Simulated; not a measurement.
# The cost of calculations on VSi62C64

The system is a supercell of composition VSi62C64 with a charge of −2 per cell. A run at the HSE06 level (127 atoms, 1×1×1 shifted k mesh) took 1.7 min, on one NVIDIA H100 GPU and 4 threads of an AMD EPYC 7R13 (Zen 3), building on an earlier run.

Cell: 127 atoms, edges of 12.388 Å, angles of 60°, 10.58 Å³ per atom. Single points with forces, run with an electronic-structure code. Settings: spin-polarised; total moment held. Each one ran with one NVIDIA H100 GPU and 4 threads of an AMD EPYC 7R13 (Zen 3).

| Method | Basis | k mesh | Gap (eV) | Largest force (eV/Å) | Net moment (μB) | Wall time | Notes |
| --- | --- | --- | --- | --- | --- | --- | --- |
| PBE | PAW (an earlier set), 420 eV | 1×1×1 shifted | 0.17 | 0.010 | 1.00 | 3.2 s | started from an earlier run |
| r²SCAN | PAW (an earlier set), 500 eV | 2×2×2 shifted | 0.17 | 0.373 | 1.00 | 14 s |  |
| HSE06 | PAW (an earlier set), 420 eV | 1×1×1 shifted | – | 0.618 | – | 1.7 min | started from an earlier run; also populations, field gradients and analysis of states |

No ratio to PBE is drawn for r²SCAN or HSE06, since the runs differ in settings. At one k point in this cell, the results of HSE06 may be off.

Times are wall-clock times, each measured once on a shared host, where other jobs can slow it. Other jobs may have used the GPU too. The program was a development build of December 2026, and later builds may differ in speed. With spin, its times can include a search for a lower state. Gaps lie between the cell's highest filled and lowest empty level on the k mesh. Some runs may not have reached the lowest state. The results hold for the settings shown, and need not be converged.
